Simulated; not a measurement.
# The cost of calculations on C2H5BN

C2H5BN has 9 atoms, and is taken here with a charge of −1 and with spin multiplicity 1. A run at the B3LYP-D4/def2-TZVPPD level (233 basis functions) took 5.5 s, on 2 threads of an Arm Neoverse V1. Every run below took under a minute.

Neighbour distances include: C–N 1.38 to 1.45 Å, B–C 1.32 Å, N–H 1.01 Å, C–H 1.09 to 1.11 Å. Single points, computed with an electronic-structure code. Settings: def2-TZVPPD (233 functions). Each run used 2 threads of an Arm Neoverse V1.
- PBE-D4: 3.6 s; energy −158.59380 hartree
- r²SCAN-D4: 6.5 s; energy −158.70153 hartree
- B3LYP-D4: 5.5 s; energy −158.82456 hartree
- PBE0-D4: 5.5 s; energy −158.60500 hartree, HOMO–LUMO gap 2.79 eV
- ωB97M-V: 15 s; energy −158.72425 hartree

On like hardware and at like settings, r²SCAN-D4 took about 1.8 times as long as PBE-D4, and ωB97M-V about 4.2 times. The highest filled level lies above zero in at least one run, where the extra charge is then held only by the finite basis.

The B3LYP-D4 run was launched with `dft run in.yaml --threads 2 --pin off --events-out ev --progress --plain --max-ram 4352MiB`.

Times are wall-clock times, each measured once on a shared host, where other jobs can slow it. The times of the program are those of a development build of December 2026. Unless noted, its times include a search for a lower state from other starts. Results belong to these settings; their convergence is not shown here.
